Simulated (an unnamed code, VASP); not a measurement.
# How long does r²SCAN take for Bi2TeSe2?

The system is a crystal of composition Bi2TeSe2. A relaxation of cell and atoms at the r²SCAN+rVV10 level (5 atoms, 8×8×8 k mesh) needed 3.6 min in the unnamed code, on 2 threads of an Arm Neoverse V1.

Starting cell: 5 atoms, space group I4/mmm, edges of 9.022 Å, angles of 154.8°, 154.8° and 35.9°, 26.52 Å³ per atom. Relaxation of cell and atoms, computed with the unnamed code. Further output: fields on a grid. Settings: plane waves to 500 eV with PAW; an 8×8×8 k mesh; no spin polarisation. r²SCAN+rVV10 took 3.6 min on 2 threads of an Arm Neoverse V1. Result: relaxed volume 27.18 Å³/atom, no gap.

Starting cell: 5 atoms, space group I4/mmm, edges of 7.443 Å, angles of 141.9°, 141.9° and 55°, 31.15 Å³ per atom. Relaxation of cell and atoms, run with VASP 6.6.1. Settings: plane waves to 500 eV with PAW (Bi_d, Se, Te); a 12×12×12 k mesh; no spin polarisation; PBE. Result: relaxed volume 31.16 Å³/atom, no gap.

The r²SCAN+rVV10 run was launched with `dft run input.yaml --threads 2 --pin off --max-ram 2211MiB --backend cpu --events-out ev --progress --plain --runs-dir out`.

Times are wall-clock times, each measured once on a shared host, where other jobs can slow it. The unnamed code was a development build of December 2026, and later builds may differ in speed. Results belong to these settings; their convergence is not shown here.
